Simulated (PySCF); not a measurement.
# C6H14BP: results and run times by method

C6H14BP (SMILES [BH3-][P+]1(C(C)(C)C)C=C1) has 22 atoms, and is taken here as neutral and with spin multiplicity 1. An NMR calculation at the PBE0/pcSseg-1 level (213 basis functions) took 31 s in PySCF, on 1 thread of an AMD EPYC 7R43 (Zen 3).

Neighbour distances include: C–P 1.79 to 1.87 Å, B–P 1.92 Å, C–C 1.32 to 1.53 Å, C–H 1.09 to 1.10 Å. NMR calculations, run with PySCF 2.14.0 (with in-house routines). Settings: pcSseg-1 (213 functions); density fitting. Hardware for each run: 1 thread of an AMD EPYC 7R43 (Zen 3).

| Method | Mean C shielding (ppm) | Mean H shielding (ppm) | HOMO–LUMO gap (eV) | Wall time | Notes |
| --- | --- | --- | --- | --- | --- |
| KT3 | 118.9 | 29.26 | 4.59 | 54 s |  |
| PBE0 | 117.3 | 29.18 | 6.89 | 31 s | continuum solvent, dimethylsulfoxide |

No cost ratio is given, since the runs differ in settings.

Each time is the wall time of a single run on a shared host, where other jobs can slow it. Results belong to these settings; their convergence is not shown here.
